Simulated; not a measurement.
# The cost of calculations on C12H16Zr

C12H16Zr has 29 atoms, and is taken here with a charge of +1 and with spin multiplicity 2. A run at the PBE0-D4/def2-SVP level (279 basis functions) finished in 3.0 min, on 4 threads of an Arm Neoverse V1.

Neighbour distances: Zr–C 2.47 to 2.54 Å, C–C 1.43 to 1.50 Å, Zr–H 1.88 Å, C–H 1.10 to 1.11 Å. Single points, run with an electronic-structure code. Settings: def2-SVP (279 functions); unrestricted; no search from other starts; core potential. Each run used 4 threads of an Arm Neoverse V1.

| Method | Energy (hartree) | Wall time | Notes |
| --- | --- | --- | --- |
| LDA | −508.93599 | 9.5 s | started from an earlier run |
| PBE-D4 | −512.79284 | 26 s | started from an earlier run |
| PBE0-D4 | −512.82324 | 3.0 min |  |

No ratio to PBE-D4 is drawn for PBE0-D4, since the runs differ in settings.

The PBE0-D4 run was launched with `dft run in.yaml --threads 4 --pin off --events-out ev --progress --plain --max-ram 6963MiB`.

Times are wall-clock times, each measured once on a shared host, where other jobs can slow it. The program was a development build of December 2026, and later builds may differ in speed. The results hold for the settings shown, and need not be converged.
